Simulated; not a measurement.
# What HF and r²SCAN cost for CH5KN

CH5KN has 8 atoms, and is taken here with a charge of +1 and with spin multiplicity 1. A run at the r²SCAN-D4/def2-SVP level (77 basis functions) finished in 3.6 s, on 2 threads of an AMD EPYC (Zen 3). Every run below took under ten seconds.

Neighbour distances: K–C 2.92 Å, C–N 1.28 Å, N–H 1.01 to 1.02 Å, C–H 1.10 Å. No bond of normal length joins CH3KN, H and H, which come within 0.80 Å. Single points, run with an electronic-structure code. Each run used 2 threads of an AMD EPYC (Zen 3).

| Method | Basis | Energy (hartree) | Wall time | Notes |
| --- | --- | --- | --- | --- |
| r²SCAN-D4 | def2-SVP (77 functions) | −695.29082 | 3.6 s | no search from other starts |
| HF | STO-3G (28 functions) | −686.94856 | 0.95 s |  |

No cost ratio is given, since the runs differ in settings.

The r²SCAN-D4/def2-SVP run was launched with `dft run input.yaml --threads 2 --pin off --max-ram 4350MiB --events-out events.jsonl --progress --plain --runs-dir runs`.

Each time is the wall time of a single run on a host shared with other jobs, which makes it rough. The program was a development build of December 2026, and later builds may differ in speed. Unless noted, its times include a search for a lower state from other starts. The results hold for the settings shown, and need not be converged.
